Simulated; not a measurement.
# What HF and r²SCAN cost for CH4BeGeSi

CH4BeGeSi has 8 atoms, and is taken here as neutral and with spin multiplicity 1. A run at the r²SCAN-D4/def2-SVP level (93 basis functions) took 1.6 s, on 2 threads of an Arm Neoverse V2. Every run below took under ten seconds.

Neighbour distances include: Ge–C 1.93 Å, Be–Ge 2.37 Å, Si–C 1.83 Å, Be–Si 2.14 Å. Single points, computed with an electronic-structure code. Each run used 2 threads of an Arm Neoverse V2.
- r²SCAN-D4 (def2-SVP, 93 functions; no search from other starts): 1.6 s; energy −2421.17473 hartree
- HF (STO-3G, 41 functions): 0.16 s; energy −2391.39807 hartree

No ratio is drawn from the two times, since the runs differ in settings.

The r²SCAN-D4/def2-SVP run was launched with `dft run input.yaml --threads 2 --pin off --max-ram 4350MiB --events-out events.jsonl --progress --plain --runs-dir runs`.

Times are wall-clock times, each measured once on a shared host, where other jobs can slow it. The times of the program are those of a development build of December 2026. Unless noted, its times include a search for a lower state from other starts. Results belong to these settings; their convergence is not shown here.
